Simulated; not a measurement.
# AlH2O2F2 at 2 levels of theory: results, times and hardware

AlH2O2F2 has 7 atoms, and is taken here as neutral and with spin multiplicity 2. A geometry optimisation at the B3LYP-D4/def2-SVP level (84 basis functions) needed 95 s, on 2 threads of an Arm Neoverse V1.

Neighbour distances at the start: Al–O 1.71 Å, F–F 1.32 Å, O–H 0.96 Å. No bond of normal length joins AlH2O2 and F2, which come within 2.89 Å. Geometry optimisation, computed with an electronic-structure code. Settings: def2-SVP (84 functions); unrestricted. B3LYP-D4 took 95 s on 2 threads of an Arm Neoverse V1. Result: energy −593.60309 hartree, dipole 3.57 D.

Neighbour distances at the start: Al–O 1.71 Å, F–F 1.33 Å, O–H 0.98 Å. No bond of normal length joins AlH2O2 and F2, which come within 2.87 Å. Geometry optimisation, computed with an electronic-structure code. Settings: 6-31G* (83 functions); unrestricted. LDA took 43 s on 2 threads of an Intel Xeon Platinum 8259CL (Cascade Lake). Result: energy −590.49001 hartree, dipole 3.21 D.

The B3LYP-D4/def2-SVP run was launched with `dft run input.yaml --threads 2 --pin off --max-ram 3072MiB --backend cpu --events-out ev --progress --plain --runs-dir out`.

Each time is the wall time of a single run on a host shared with other jobs, which makes it rough. The times of the program are those of a development build of December 2026. Unless noted, its times include a search for a lower state from other starts. Results belong to these settings; their convergence is not shown here.
